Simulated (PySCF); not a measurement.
# The cost of calculations on C4H14GeSi

C4H14GeSi (SMILES [CH3][Ge]([CH3])([CH3])[CH2][SiH3]) has 20 atoms, and is taken here as neutral and with spin multiplicity 1. A run at the PBE0/def2-SVP level (176 basis functions) needed 12 s in PySCF, on 1 thread of an AMD EPYC 7B13 (Zen 3). Every run below took under a minute.

Neighbour distances: Ge–C 1.99 Å, Si–C 1.89 Å, Si–H 1.47 Å, C–H 1.09 Å. NMR calculation, run with PySCF 2.14.0 (with in-house routines). Settings: pcSseg-1 (203 functions); density fitting; continuum solvent, tetrahydrofuran. WP04 took 32 s on 1 thread of an AMD EPYC 7B13 (Zen 3). Result: mean C shielding 174.5 ppm, mean H shielding 31.13 ppm, HOMO–LUMO gap 8.30 eV.

The geometry is the same as above. Single point, run with PySCF 2.14.0 (with in-house routines). Settings: def2-SVP (176 functions); density fitting; continuum solvent, tetrahydrofuran. PBE0 took 12 s on 1 thread of an AMD EPYC 7B13 (Zen 3). Result: energy −2526.31533 hartree, HOMO–LUMO gap 8.91 eV, dipole 0.98 D.

Each time is the wall time of a single run on a shared host, where other jobs can slow it. Results belong to these settings; their convergence is not shown here.
